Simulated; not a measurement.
Timings for CH4O2SeSi: LDA, CCSD(T) and more

CH4O2SeSi (SMILES O[Si]1([SeH])CO1) has 9 atoms, and is taken here as neutral and with spin multiplicity 1. A run at the CCSD(T)/def2-TZVPP level (239 basis functions) needed 48 s, on 4 threads of an Intel Xeon 6975P-C (Granite Rapids).

Neighbour distances include: Si–Se 2.24 Å, Si–O 1.63 to 1.64 Å, Si–C 1.80 Å, C–O 1.51 Å. Single points, computed with an electronic-structure code. Each run used 4 threads of an Intel Xeon 6975P-C (Granite Rapids).

Method     Basis                        Energy (hartree)  Correlation energy (hartree)  HOMO–LUMO gap (eV)  Dipole (D)  Wall time  Notes
LDA        def2-TZVPP (239 functions)   −2876.15807       –                             4.93                –           0.75 s
BLYP-D4    def2-TZVPP (239 functions)   −2882.17981       –                             4.90                –           1.2 s
B97M-V     def2-TZVPP (239 functions)   −2881.61562       –                             5.50                –           3.6 s
r²SCAN-D4  def2-TZVPP (239 functions)   −2882.04322       –                             5.49                1.49        2.4 s      also forces
HF         aug-cc-pVTZ (339 functions)  −2878.89866       –                             –                   1.75        5.0 s      also forces
HSE06-D4   def2-TZVPP (239 functions)   −2881.55279       –                             6.32                –           2.0 s
LC-ωPBE    def2-TZVPP (239 functions)   −2881.63564       –                             12.04               –           1.5 s
PBE0-D4    def2-TZVPP (239 functions)   −2881.56536       –                             7.10                –           1.9 s
PBE-QIDH   def2-TZVPP (239 functions)   −2881.13153       –                             –                   –           3.1 s      17 frozen orbitals
MP2        def2-QZVPP (450 functions)   −2880.31742       −1.39078                      –                   –           13 s       17 frozen orbitals
RPA@PBE    def2-TZVPP (239 functions)   −2880.38570       −1.59436                      –                   –           2.9 s      17 frozen orbitals
CCSD(T)    def2-TZVPP (239 functions)   −2879.95174       −1.09094                      –                   –           48 s       17 frozen orbitals

At the same numerical settings on the same kind of machine, PBE-QIDH/def2-TZVPP took about 2.6 times as long as BLYP-D4/def2-TZVPP, RPA@PBE/def2-TZVPP about 2.4 times and CCSD(T)/def2-TZVPP about 40 times. No ratio to BLYP-D4/def2-TZVPP is drawn for r²SCAN-D4/def2-TZVPP or MP2/def2-QZVPP, since the runs differ in settings.

The CCSD(T)/def2-TZVPP run was launched with:
    dft run in.yaml --threads 4 --pin off --events-out ev --progress --plain --max-ram 10444MiB

Times are wall-clock times, each measured once on a host shared with other jobs, which makes it rough. The program was a development build of December 2026, and later builds may differ in speed. Unless noted, its times include a search for a lower state from other starts. The results hold for the settings shown, and need not be converged.
